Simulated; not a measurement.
CCl2NOSi at 2 levels of theory: results, times and hardware

CCl2NOSi has 6 atoms, and is taken here with a charge of +1 and with spin multiplicity 1. A run at the ωB97X-V/def2-TZVPD level (249 basis functions) finished in 1.3 s, on 4 threads of an AMD EPYC 9R45 (Zen 5). Every run below took under ten seconds.

Neighbour distances: Si–Cl 2.04 Å, Si–N 1.70 Å, C–O 1.16 Å, C–N 1.20 Å. Single points, run with an electronic-structure code. Each run used 4 threads of an AMD EPYC 9R45 (Zen 5).

Method   Basis                        Energy (hartree)  Wall time  Notes
RPBE     aug-cc-pVTZ (288 functions)  −1377.76028       1.2 s
ωB97X-V  def2-TZVPD (249 functions)   −1377.61526       1.3 s      no search from other starts

No ratio is drawn from the two times, since the runs differ in settings.

The ωB97X-V/def2-TZVPD run was launched with:
    dft run in.yaml --threads 4 --pin off --events-out ev --progress --plain --max-ram 10444MiB

Times are wall-clock times, each measured once on a host shared with other jobs, which makes it rough. The program was a development build of December 2026, and later builds may differ in speed. Unless noted, its times include a search for a lower state from other starts. The results hold for the settings shown, and need not be converged.
